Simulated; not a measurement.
# How long does CCSD(T) take for C2H5AlCl2?

C2H5AlCl2 has 10 atoms, and is taken here as neutral and with spin multiplicity 1. A run at the CCSD(T)/def2-TZVPP level (258 basis functions) finished in 3.0 min, on 4 threads of an Intel Xeon at 2.5 GHz.

Neighbour distances include: Al–Cl 2.10 Å, Al–C 2.10 to 2.24 Å, C–C 1.40 Å, Al–H 1.66 Å. The geometry comes from a search for a transition state. Single points, run with an electronic-structure code. Hardware for each run: 4 threads of an Intel Xeon at 2.5 GHz.

| Method | Basis | Energy (hartree) | Correlation energy (hartree) | HOMO–LUMO gap (eV) | Wall time | Notes |
| --- | --- | --- | --- | --- | --- | --- |
| LDA | def2-TZVPP (258 functions) | −1237.42953 | – | – | 3.2 s |  |
| PBE-D4 | def2-TZVPP (258 functions) | −1241.59109 | – | – | 4.3 s |  |
| B97M-V | def2-TZVPP (258 functions) | −1241.92058 | – | – | 14 s |  |
| r²SCAN-D4 | def2-TZVPP (258 functions) | −1242.07989 | – | – | 7.5 s |  |
| HF | STO-3G (42 functions) | −1225.97856 | – | – | 0.35 s |  |
| B3LYP-D4 | def2-TZVPP (258 functions) | −1242.27876 | – | – | 6.5 s |  |
| PBE0-D4 | def2-TZVPP (258 functions) | −1241.70075 | – | 5.44 | 7.0 s |  |
| ωB97M-V | def2-TZVPP (258 functions) | −1242.10133 | – | – | 15 s |  |
| B2PLYP | def2-TZVPP (258 functions) | −1241.75437 | – | – | 12 s | 17 frozen orbitals |
| MP2 | def2-QZVPP (474 functions) | −1240.62439 | −0.87210 | – | 47 s | 17 frozen orbitals |
| RPA@PBE | def2-TZVPP (258 functions) | −1241.01403 | −1.35717 | – | 9.0 s | 17 frozen orbitals |
| CCSD(T) | def2-TZVPP (258 functions) | −1240.61711 | −0.90115 | – | 3.0 min | 17 frozen orbitals |

On like hardware and at like settings, B2PLYP/def2-TZVPP took about 2.8 times as long as PBE-D4/def2-TZVPP, RPA@PBE/def2-TZVPP about 2.1 times and CCSD(T)/def2-TZVPP about 42 times. No ratio to PBE-D4/def2-TZVPP is drawn for MP2/def2-QZVPP, since the runs differ in settings.

The CCSD(T)/def2-TZVPP run was launched with `dft run in.yaml --threads 4 --pin off --events-out ev --progress --plain --max-ram 9574MiB`.

Times are wall-clock times, each measured once on a host shared with other jobs, which makes it rough. The times of the program are those of a development build of December 2026. Unless noted, its times include a search for a lower state from other starts. The results hold for the settings shown, and need not be converged.
